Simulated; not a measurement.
# How long does r²SCAN take for C2H9AlOSi?

C2H9AlOSi has 14 atoms, and is taken here as neutral and with spin multiplicity 1. A run at the r²SCAN-D4/def2-SVP level (123 basis functions) finished in 1.6 s, on 2 threads of an Intel Xeon Platinum 8488C (Sapphire Rapids). Every run below took under ten seconds.

Neighbour distances include: Si–O 1.67 Å, Al–O 1.93 Å, Al–C 1.99 Å, C–C 1.33 Å. Single points, run with an electronic-structure code. Hardware for each run: 2 threads of an Intel Xeon Platinum 8488C (Sapphire Rapids).
- r²SCAN-D4 (def2-SVP, 123 functions; no search from other starts): 1.6 s; energy −688.33415 hartree
- HF (STO-3G, 42 functions): 0.18 s; energy −678.49586 hartree

No ratio is drawn from the two times, since the runs differ in settings.

The r²SCAN-D4/def2-SVP run was launched with `dft run input.yaml --threads 2 --pin off --max-ram 4350MiB --events-out events.jsonl --progress --plain --runs-dir runs`.

Each time is the wall time of a single run on a host shared with other jobs, which makes it rough. The times of the program are those of a development build of December 2026. Unless noted, its times include a search for a lower state from other starts. Results belong to these settings; their convergence is not shown here.
